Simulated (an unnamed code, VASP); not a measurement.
# The cost of calculations on Ti3SnO8

The system is a periodic cell of composition Ti3SnO8. A run at the HSE06 level (72 atoms, 1×1×1 k mesh) took 5.2 min in the unnamed code, on 7 threads of an Arm Neoverse V2.

Cell: 72 atoms, space group P1, edges of 9.294, 9.299 and 9.041 Å, angles of 90°, 10.85 Å³ per atom. Single points with forces, populations and analysis of states, computed with the unnamed code. Settings: a 1×1×1 k mesh; no spin polarisation. Each run used 7 threads of an Arm Neoverse V2.

| Method | Basis | Gap (eV) | Largest force (eV/Å) | Wall time |
| --- | --- | --- | --- | --- |
| r²SCAN | PAW, 500 eV | 2.43 | 0.297 | 26 s |
| HSE06 | PAW, 420 eV | 3.64 | 0.340 | 5.2 min |

No ratio is drawn from the two times, since the runs differ in settings.

Another cell: 72 atoms, space group P1, edges of 9.272, 9.272 and 9.022 Å, angles of 90°, 10.77 Å³ per atom. Single point with forces, stress and fields on a grid, run with VASP 6.6.1. Settings: plane waves to 600 eV with PAW (O, Sn_d, Ti_sv); a 1×1×1 shifted k mesh; no spin polarisation; symmetry off; PBEsol, with 4 MPI ranks on an AMD EPYC 7R43 (Zen 3). Result: gap 2.06 eV, pressure 2.4 GPa, largest force 3.307 eV/Å.

The forces show that the atoms are well away from equilibrium.

Times are wall-clock times, each measured once on a host shared with other jobs, which makes it rough. The times of the unnamed code are those of a development build of December 2026. Gaps are read on the k mesh, which can miss the band edges. The results hold for the settings shown, and need not be converged.
